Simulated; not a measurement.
# C2H7BSi: results and run times by method

C2H7BSi (SMILES B[CH][SiH+]C) has 11 atoms, and is taken here with a charge of +1 and with spin multiplicity 2. A run at the CCSD(T)/def2-SVP level (95 basis functions) needed 18 s, on 2 threads of an Arm Neoverse V1. Every run below took under a minute.

Neighbour distances include: Si–C 1.80 to 1.83 Å, B–C 1.52 Å, Si–H 1.48 Å, C–H 1.10 to 1.11 Å. Single points, computed with an electronic-structure code. Settings: unrestricted. Each run used 2 threads of an Arm Neoverse V1.
- MP2 (def2-TZVPP, 233 functions; 8 frozen orbitals): 9.9 s; energy −393.67580 hartree, correlation energy −0.50727 hartree
- CCSD(T) (def2-SVP, 95 functions; 8 frozen orbitals): 18 s; energy −393.43659 hartree, correlation energy −0.48788 hartree

No ratio is drawn from the two times, since the runs differ in settings.

Another geometry was used too. Neighbour distances include: Si–C 1.84 to 1.87 Å, B–C 1.50 Å, Si–H 1.45 Å, C–H 1.09 Å. Single point, computed with an electronic-structure code. Settings: def2-SVP (95 functions); unrestricted; no search from other starts. r²SCAN-D4 took 3.3 s on 2 threads of an Arm Neoverse V1. Result: energy −394.13818 hartree.

The CCSD(T)/def2-SVP run was launched with `dft run input.yaml --threads 2 --pin off --max-ram 4350MiB --events-out events.jsonl --progress --plain --runs-dir runs`.

Times are wall-clock times, each measured once on a host shared with other jobs, which makes it rough. The times of the program are those of a development build of December 2026. Unless noted, its times include a search for a lower state from other starts. The results hold for the settings shown, and need not be converged.
